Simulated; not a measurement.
# Li5In4 at 2 levels of theory: results, times and hardware

The system is a crystal of composition Li5In4. A relaxation of cell and atoms at the r²SCAN level (9 atoms, 9×9×4 k mesh) took 1.8 min, on 1 thread of an AMD EPYC 7R13 (Zen 3). Every run below took under five minutes.

Starting cell: 9 atoms, space group P-3m1, edges of 4.746, 4.746 and 8.843 Å, angles of 90°, 90° and 120°, 19.17 Å³ per atom. Relaxations of cell and atoms, run with an electronic-structure code. Settings: no spin polarisation.

| Method | Basis | k mesh | Relaxed volume (Å³/atom) | Gap (eV) | Wall time | Hardware |
| --- | --- | --- | --- | --- | --- | --- |
| PBE-D3(BJ) | PAW, 420 eV | 12×12×4 | 18.37 | none | 3.2 min | 1 thread, Arm Neoverse V1 |
| r²SCAN | PAW, 500 eV | 9×9×4 | 19.30 | none | 1.8 min | 1 thread, AMD EPYC 7R13 (Zen 3) |

No ratio is drawn from the two times, since the runs differ in hardware and settings.

The r²SCAN run was launched with `dft run input.yaml --threads 1 --pin off --max-ram 2560MiB --backend cpu --events-out ev --progress --plain --runs-dir out`.

Each time is the wall time of a single run on a host shared with other jobs, which makes it rough. The times of the program are those of a development build of December 2026. The results hold for the settings shown, and need not be converged.
